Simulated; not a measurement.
# SnSi31 at 2 levels of theory: results, times and hardware

The system is a periodic cell of composition SnSi31. A run at the HSE06+SOC level (128 atoms, 1×1×1 k mesh) took 12 min, on one NVIDIA GB300 GPU and 8 threads of an Arm Neoverse V2.

Cell: 128 atoms, edges of 15.459 Å, angles of 60°, 20.41 Å³ per atom. Single point with forces, populations and analysis of states, run with an electronic-structure code. Settings: plane waves to 420 eV with PAW; a 1×1×1 k mesh; noncollinear spin. HSE06+SOC took 12 min on one NVIDIA GB300 GPU and 8 threads of an Arm Neoverse V2. Result: gap 0.93 eV, largest force 0.221 eV/Å.

Starting cell: 128 atoms, space group P1, edges of 15.460 Å, angles of 60°, 20.41 Å³ per atom. Relaxation of the atoms and part of the cell, run with an electronic-structure code. Further output: populations. Settings: plane waves to 420 eV with PAW; a 1×1×1 shifted k mesh; no spin polarisation. PBEsol took 12 s on one NVIDIA GB300 GPU and 8 threads of an Arm Neoverse V2. Result: relaxed volume 20.41 Å³/atom, gap 0.57 eV.

The HSE06+SOC run was launched with `dft run in.yaml --threads 8 --pin off --max-ram 118750MiB --runs-dir r --events-out ev --progress --plain --backend cuda --devices 0,`.

Each time is the wall time of a single run on a shared host, where other jobs can slow it. Other jobs may have used the GPU too. The program was a development build of December 2026, and later builds may differ in speed. With spin, its times can include a search for a lower state. Gaps are read on the k mesh, which can miss the band edges. The results hold for the settings shown, and need not be converged.
